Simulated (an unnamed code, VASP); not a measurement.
Sn3C at 3 levels of theory: results, times and hardware

The system is a crystal of composition Sn3C. A run at the HSE06 level (4 atoms, 4×4×4 k mesh) finished in 29 s in the unnamed code, on 4 threads of an Arm Neoverse V1.

Cell: 4 atoms, space group R3m, edges of 7.582 Å, angles of 30.4°, 24.76 Å³ per atom. Single points with forces and stress, computed with the unnamed code. Settings: no spin polarisation.

Method  Basis        k mesh  Gap (eV)  Pressure (GPa)  Largest force (eV/Å)  Wall time  Hardware                                        Notes
PBE     PAW, 420 eV  8×8×8   none      1.8             0.258                 5.9 s      2 threads, Intel Xeon 6975P-C (Granite Rapids)  also bands on a path
r²SCAN  PAW, 500 eV  6×6×6   none      0.0             0.002                 6.1 s      4 threads, Arm Neoverse V1
HSE06   PAW, 420 eV  4×4×4   none      −0.5            0.210                 29 s       4 threads, Arm Neoverse V1

No ratio to PBE is drawn for r²SCAN or HSE06, since the runs differ in hardware and settings.

Starting cell: 4 atoms, space group R3m, edges of 7.683 Å, angles of 30.2°, 25.47 Å³ per atom. Relaxation of cell and atoms, computed with VASP 6.6.1. Settings: plane waves to 600 eV with PAW (C, Sn_d); a 6×6×6 k mesh; no spin polarisation; r²SCAN. Result: relaxed volume 24.78 Å³/atom, no gap.

The HSE06 run was launched with:
    dft run input.yaml --threads 4 --pin off --max-ram 3686MiB --backend cpu --events-out ev --progress --plain --runs-dir out

Times are wall-clock times, each measured once on a host shared with other jobs, which makes it rough. The unnamed code was a development build of December 2026, and later builds may differ in speed. The 4×4×4 mesh is coarse, and a denser one would cost more. The results hold for the settings shown, and need not be converged.
